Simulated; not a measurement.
# C3H7BrOSi: results and run times by method

C3H7BrOSi (SMILES C[SiH](Br)CC=O) has 13 atoms, and is taken here as neutral and with spin multiplicity 1. A run at the CCSD(T)/def2-SVP level (141 basis functions) needed 41 s, on 2 threads of an Intel Xeon Platinum 8375C (Ice Lake). Every run below took under a minute.

Neighbour distances include: Si–Br 2.24 Å, Si–C 1.86 to 1.90 Å, C–O 1.21 Å, C–C 1.50 Å. Single points, run with an electronic-structure code. Hardware for each run: 2 threads of an Intel Xeon Platinum 8375C (Ice Lake).

| Method | Basis | Energy (hartree) | Correlation energy (hartree) | HOMO–LUMO gap (eV) | Dipole (D) | Wall time | Notes |
| --- | --- | --- | --- | --- | --- | --- | --- |
| PBE0 | def2-SVPD (204 functions) | −3056.29167 | – | 6.37 | 0.94 | 11 s | also forces |
| MP2 | def2-TZVPP (312 functions) | −3055.17596 | −1.13105 | – | – | 20 s | 18 frozen orbitals |
| CCSD(T) | def2-SVP (141 functions) | −3054.40184 | −1.00040 | – | – | 41 s | 18 frozen orbitals |

No ratio to PBE0/def2-SVPD is drawn for MP2/def2-TZVPP or CCSD(T)/def2-SVP, since the runs differ in settings.

Another geometry was used too. Neighbour distances include: Si–Br 2.24 Å, Si–C 1.89 to 1.91 Å, C–O 1.20 Å, C–C 1.48 Å. Single point, run with an electronic-structure code. Settings: def2-SVP (141 functions); no search from other starts. r²SCAN-D4 took 3.3 s on 2 threads of an Intel Xeon Platinum 8375C (Ice Lake). Result: energy −3056.77057 hartree, HOMO–LUMO gap 4.58 eV.

The CCSD(T)/def2-SVP run was launched with `dft run input.yaml --threads 2 --pin off --max-ram 5220MiB --events-out events.jsonl --progress --plain --runs-dir runs`.

Times are wall-clock times, each measured once on a shared host, where other jobs can slow it. The times of the program are those of a development build of December 2026. Unless noted, its times include a search for a lower state from other starts. Results belong to these settings; their convergence is not shown here.
